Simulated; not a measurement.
# What PBE and MP2 cost for As4S

As4S has 5 atoms, and is taken here as neutral and with spin multiplicity 3, which need not be its ground state. A run at the MP2/def2-TZVP level (229 basis functions) finished in 22 s, on 4 threads of an Arm Neoverse V2, building on an earlier run.

Neighbour distances: As–As 2.40 to 2.61 Å, As–S 2.17 Å. Single points, run with an electronic-structure code. Settings: def2-TZVP (229 functions); unrestricted; no search from other starts; started from an earlier run. Each run used 4 threads of an Arm Neoverse V2.
- LDA: 3.9 s; energy −9327.30871 hartree
- PBE-D4: 8.5 s; energy −9340.30113 hartree
- r²SCAN-D4: 22 s; energy −9341.72196 hartree
- PBE0-D4: 20 s; energy −9340.56532 hartree
- PBE-QIDH (41 frozen orbitals): 34 s; energy −9339.16298 hartree
- MP2 (41 frozen orbitals): 22 s; energy −9335.56626 hartree, correlation energy −1.18031 hartree

No ratio to PBE-D4 is drawn for the higher levels, because of a start from an earlier run.

The MP2 run was launched with `dft run in.yaml --threads 4 --pin off --events-out ev --progress --plain --max-ram 4787MiB`.

Each time is the wall time of a single run on a host shared with other jobs, which makes it rough. The times of the program are those of a development build of December 2026. Results belong to these settings; their convergence is not shown here.
